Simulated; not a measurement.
Ti3SiO8 at 5 levels of theory: results, times and hardware

The system is a crystal of composition Ti3SiO8. A run at the HSE06 level (12 atoms, 4×4×4 k mesh) took 96 s, on one NVIDIA H100 GPU and 2 threads of an AMD EPYC 7R13 (Zen 3). Every run below took under five minutes.

Cell: 12 atoms, space group Pmm2, edges of 3.639, 5.878 and 6.048 Å, angles of 90°, 10.78 Å³ per atom. Single points with forces, stress and bands on a path, computed with an electronic-structure code. Settings: no spin polarisation. Each one ran with one NVIDIA H100 GPU and 2 threads of an AMD EPYC 7R13 (Zen 3).

Method  Basis        k mesh  Gap (eV)  Pressure (GPa)  Largest force (eV/Å)  Wall time  Notes
PBE     PAW, 420 eV  8×4×4   2.94      5.4             0.349                 6.3 s      also fields on a grid
r²SCAN  PAW, 500 eV  8×4×4   3.31      0.0             0.001                 8.8 s      also fields on a grid
HSE06   PAW, 420 eV  4×4×4   4.56      −2.2            0.478                 96 s
PBE0    PAW, 420 eV  4×4×4   5.32      −2.3            0.484                 72 s

No ratio to PBE is drawn for r²SCAN, HSE06 or PBE0, since the runs differ in settings.

Starting cell: 12 atoms, space group Pmm2, edges of 3.675, 5.893 and 6.727 Å, angles of 90°, 12.14 Å³ per atom. Relaxations of cell and atoms, computed with an electronic-structure code. Settings: a 6×4×4 k mesh; no spin polarisation. Each run used one NVIDIA H100 GPU and 2 threads of an AMD EPYC 7R13 (Zen 3).

Method  Basis        Relaxed volume (Å³/atom)  Gap (eV)  Wall time
PBEsol  PAW, 420 eV  11.01                     2.96      49 s
r²SCAN  PAW, 500 eV  10.77                     3.32      37 s

No cost ratio is given, since the runs differ in settings.

Times are wall-clock times, each measured once on a host shared with other jobs, which makes it rough. Other jobs may have used the GPU too. The program was a development build of December 2026, and later builds may differ in speed. Gaps are read on the k mesh, which can miss the band edges. The results hold for the settings shown, and need not be converged.
